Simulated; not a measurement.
# CH3Te at 6 levels of theory: results, times and hardware

CH3Te (SMILES [CH2][TeH]) has 5 atoms, and is taken here as neutral and with spin multiplicity 2. A run at the CCSD(T)/def2-TZVPP level (123 basis functions) finished in 52 s, on 2 threads of an Arm Neoverse V2.

Neighbour distances: C–Te 2.04 Å, Te–H 1.66 Å, C–H 1.08 Å. Single points, run with an electronic-structure code. Settings: def2-TZVPP (123 functions); unrestricted; core potential. Each one ran with 2 threads of an Arm Neoverse V2.
- PBE-D4: 1.6 s; energy −307.81414 hartree
- r²SCAN-D4: 3.7 s; energy −307.95831 hartree
- B3LYP-D4: 2.2 s; energy −307.97532 hartree
- PBE0-D4: 2.2 s; energy −307.83807 hartree
- ωB97M-V: 8.0 s; energy −307.81573 hartree
- CCSD(T) (5 frozen orbitals): 52 s; energy −307.20516 hartree, correlation energy −0.63364 hartree

No ratio to PBE-D4 is drawn for the higher levels, because of different settings or searches for a lower state.

The CCSD(T) run was launched with `dft run in.yaml --threads 2 --pin off --events-out ev --progress --plain --max-ram 4352MiB`.

Times are wall-clock times, each measured once on a host shared with other jobs, which makes it rough. The times of the program are those of a development build of December 2026. Unless noted, its times include a search for a lower state from other starts. Results belong to these settings; their convergence is not shown here.
